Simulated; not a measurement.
# Timings for Ca3P2O8: PBE, HSE06 and more

The system is a crystal of composition Ca3P2O8. A run at the HSE06 level (13 atoms, 3×3×3 k mesh) needed 11 s, on 8 threads of an Arm Neoverse V2.

Cell: 13 atoms, space group R-3m, edges of 6.887 Å, angles of 44.7°, 11.29 Å³ per atom. Single points with forces and stress, run with an electronic-structure code. Settings: no spin polarisation.
- PBEsol (plane waves to 420 eV with PAW (an earlier set); 3×3×3 mesh): 1.5 s on 4 threads of an Intel Xeon at 2.3 GHz; gap 5.58 eV, pressure 0.0 GPa, largest force 0.004 eV/Å
- r²SCAN (plane waves to 500 eV with PAW (an earlier set); 6×6×6 mesh): 3.8 s on 8 threads of an Intel Xeon 6975P-C (Granite Rapids); gap 6.36 eV, pressure −0.5 GPa, largest force 0.526 eV/Å
- HSE06 (plane waves to 420 eV with PAW (an earlier set); 3×3×3 mesh): 11 s on 8 threads of an Arm Neoverse V2; gap 7.52 eV, pressure −0.5 GPa, largest force 0.776 eV/Å

No ratio to PBEsol is drawn for r²SCAN or HSE06, since the runs differ in hardware and settings. The gap is 1.94 eV wider with HSE06 than with PBEsol.

Starting cell: 13 atoms, space group R-3m, edges of 6.896 Å, angles of 44.5°, 11.29 Å³ per atom. Relaxations of cell and atoms, run with an electronic-structure code. Settings: a 6×6×6 k mesh; no spin polarisation. Hardware for each run: 8 threads of an Intel Xeon 6975P-C (Granite Rapids).
- PBE (plane waves to 420 eV with PAW (an earlier set)): 8.0 s; relaxed volume 11.76 Å³/atom, gap 5.49 eV
- r²SCAN (plane waves to 500 eV with PAW (an earlier set)): 23 s; relaxed volume 11.38 Å³/atom, gap 6.30 eV

No ratio is drawn from the two times, since the runs differ in settings.

The HSE06 run was launched with `dft run input.yaml --threads 8 --pin off --max-ram 22528MiB --backend cpu --events-out ev --progress --plain --runs-dir out`.

Each time is the wall time of a single run on a shared host, where other jobs can slow it. The times of the program are those of a development build of December 2026. Gaps are read on the k mesh, which can miss the band edges. Results belong to these settings; their convergence is not shown here.
